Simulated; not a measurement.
# What PBE and HSE06 cost for ZnSnN2

The system is a periodic cell of composition ZnSnN2. A run at the HSE06 level (32 atoms, 2×2×2 k mesh) took 2.5 min, on 8 threads of an Intel Xeon 6975P-C (Granite Rapids).

Cell: 32 atoms, space group Pmc2_1, edges of 11.650, 6.713 and 5.464 Å, angles of 90°, 90° and 90.2°, 13.35 Å³ per atom. Single points, run with an electronic-structure code. Settings: plane waves to 420 eV with PAW; no spin polarisation. Hardware for each run: 8 threads of an Intel Xeon 6975P-C (Granite Rapids).

| Method | k mesh | Gap (eV) | Wall time | Notes |
| --- | --- | --- | --- | --- |
| PBE | 3×5×6 | 0.16 | 25 s |  |
| HSE06 | 2×2×2 | 1.30 | 2.5 min | also analysis of states |
| PBE0 | 2×2×2 | 1.95 | 86 s | also fields on a grid |

No ratio to PBE is drawn for HSE06 or PBE0, since the runs differ in settings.

The HSE06 run was launched with `dft run input.yaml --threads 8 --pin off --max-ram 32768MiB --backend cpu --events-out ev --progress --plain --runs-dir out`.

Times are wall-clock times, each measured once on a shared host, where other jobs can slow it. The program was a development build of December 2026, and later builds may differ in speed. Gaps are read on the k mesh, which can miss the band edges. The results hold for the settings shown, and need not be converged.
